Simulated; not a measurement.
# Timings for CH4Al2B: HF and r²SCAN

CH4Al2B has 8 atoms, and is taken here as neutral and with spin multiplicity 2. A run at the r²SCAN-D4/def2-SVP level (84 basis functions) needed 3.9 s, on 2 threads of an Intel Xeon Platinum 8259CL (Cascade Lake).

Neighbour distances include: Al–Al 2.62 Å, Al–C 2.06 Å, Al–B 2.04 Å, B–C 1.37 Å. Single points, computed with an electronic-structure code. Settings: unrestricted. Each one ran with 2 threads of an Intel Xeon Platinum 8259CL (Cascade Lake).

| Method | Basis | Energy (hartree) | Wall time | Notes |
| --- | --- | --- | --- | --- |
| r²SCAN-D4 | def2-SVP (84 functions) | −549.79486 | 3.9 s | no search from other starts |
| HF | STO-3G (32 functions) | −541.92951 | 0.63 s |  |

No cost ratio is given, since the runs differ in settings. ⟨S²⟩ of the unrestricted determinant reaches 1.14, against 0.75 for a pure spin state.

The r²SCAN-D4/def2-SVP run was launched with `dft run input.yaml --threads 2 --pin off --max-ram 4350MiB --events-out events.jsonl --progress --plain --runs-dir runs`.

Each time is the wall time of a single run on a shared host, where other jobs can slow it. The program was a development build of December 2026, and later builds may differ in speed. Unless noted, its times include a search for a lower state from other starts. The results hold for the settings shown, and need not be converged.
